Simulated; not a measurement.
# How long does CCSD(T) take for C2H10SiSn?

C2H10SiSn (SMILES C[SiH](C)[SnH3]) has 14 atoms, and is taken here as neutral and with spin multiplicity 1. A run at the CCSD(T)/def2-TZVPP level (294 basis functions) finished in 3.4 s, on one NVIDIA H100 GPU and 2 threads of an AMD EPYC 7R13 (Zen 3). Every run below took under ten seconds.

Neighbour distances include: Sn–Si 2.57 Å, Si–C 1.88 Å, Sn–H 1.71 Å, Si–H 1.49 Å. Single points, computed with an electronic-structure code. Settings: core potential. Each run used one NVIDIA H100 GPU and 2 threads of an AMD EPYC 7R13 (Zen 3).

| Method | Basis | Energy (hartree) | Correlation energy (hartree) | HOMO–LUMO gap (eV) | Dipole (D) | Wall time | Notes |
| --- | --- | --- | --- | --- | --- | --- | --- |
| PBE-D4 | def2-TZVPP (294 functions) | −585.79206 | – | 5.85 | 1.68 | 1.7 s | also forces |
| r²SCAN-D4 | def2-TZVPP (294 functions) | −586.06897 | – | 6.43 | 1.70 | 2.0 s | also forces |
| PBE0-D4 | def2-TZVPP (294 functions) | −585.85419 | – | 7.64 | – | 1.4 s |  |
| ωB97M-V | def2-TZVPP (294 functions) | −585.92620 | – | 11.09 | 1.65 | 2.8 s | also forces |
| ωB97X-V | def2-TZVPP (294 functions) | −585.98179 | – | 11.64 | – | 2.1 s |  |
| B2PLYP | def2-TZVPP (294 functions) | −585.64633 | – | – | – | 2.1 s | 11 frozen orbitals |
| MP2 | def2-QZVPP (566 functions) | −584.97110 | −1.07185 | – | – | 3.3 s | 11 frozen orbitals |
| CCSD(T) | def2-TZVPP (294 functions) | −584.79497 | −0.91030 | – | – | 3.4 s | 11 frozen orbitals |

No ratio to PBE-D4/def2-TZVPP is drawn for the higher levels, because of different settings or a GPU on a shared host.

The CCSD(T)/def2-TZVPP run was launched with `dft run in.yaml --threads 2 --pin off --events-out ev --progress --plain --max-ram 22528MiB --backend cuda --devices 0, --max-vram 18GiB`.

Each time is the wall time of a single run on a host shared with other jobs, which makes it rough. Other jobs may have used the GPU too. The program was a development build of December 2026, and later builds may differ in speed. Unless noted, its times include a search for a lower state from other starts. Results belong to these settings; their convergence is not shown here.
